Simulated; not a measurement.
What PBE and CCSD(T) cost for C2H10AlBSi

C2H10AlBSi (SMILES [CH3][Al]([CH3])[BH][SiH3]) has 15 atoms, and is taken here as neutral and with spin multiplicity 1. A run at the CCSD(T)/def2-TZVPP level (317 basis functions) finished in 3.8 min, on 4 threads of an AMD EPYC 9R45 (Zen 5). Every run below took under five minutes.

Neighbour distances include: Al–C 1.96 Å, B–Si 2.01 Å, Al–B 2.12 Å, Si–H 1.49 to 1.50 Å. Single points, run with an electronic-structure code. Each one ran with 4 threads of an AMD EPYC 9R45 (Zen 5).

Method     Basis                       Energy (hartree)  Correlation energy (hartree)  HOMO–LUMO gap (eV)  Dipole (D)  Wall time  Notes
PBE-D4     def2-TZVPP (317 functions)  −638.56240        –                             2.28                1.07        1.4 s      also forces
r²SCAN-D4  def2-TZVPP (317 functions)  −638.88845        –                             2.76                1.05        2.1 s      also forces
PBE0-D4    def2-TZVPP (317 functions)  −638.64212        –                             4.35                –           1.6 s
ωB97M-V    def2-TZVPP (317 functions)  −638.89298        –                             8.38                1.00        5.5 s      also forces
ωB97X-V    def2-TZVPP (317 functions)  −638.90035        –                             8.82                –           3.8 s
B2PLYP     def2-TZVPP (317 functions)  −638.66147        –                             –                   –           2.9 s      13 frozen orbitals
MP2        def2-QZVPP (611 functions)  −637.83560        −0.70353                      –                   –           13 s       13 frozen orbitals
CCSD(T)    def2-TZVPP (317 functions)  −637.87443        −0.76333                      –                   –           3.8 min    13 frozen orbitals

At the same numerical settings on the same kind of machine, r²SCAN-D4/def2-TZVPP took about 1.6 times as long as PBE-D4/def2-TZVPP, and ωB97M-V/def2-TZVPP about 4.1 times. No ratio to PBE-D4/def2-TZVPP is drawn for the other higher levels, since the runs differ in settings.

The CCSD(T)/def2-TZVPP run was launched with:
    dft run in.yaml --threads 4 --pin off --events-out ev --progress --plain --max-ram 10444MiB

Times are wall-clock times, each measured once on a shared host, where other jobs can slow it. The program was a development build of December 2026, and later builds may differ in speed. Unless noted, its times include a search for a lower state from other starts. Results belong to these settings; their convergence is not shown here.
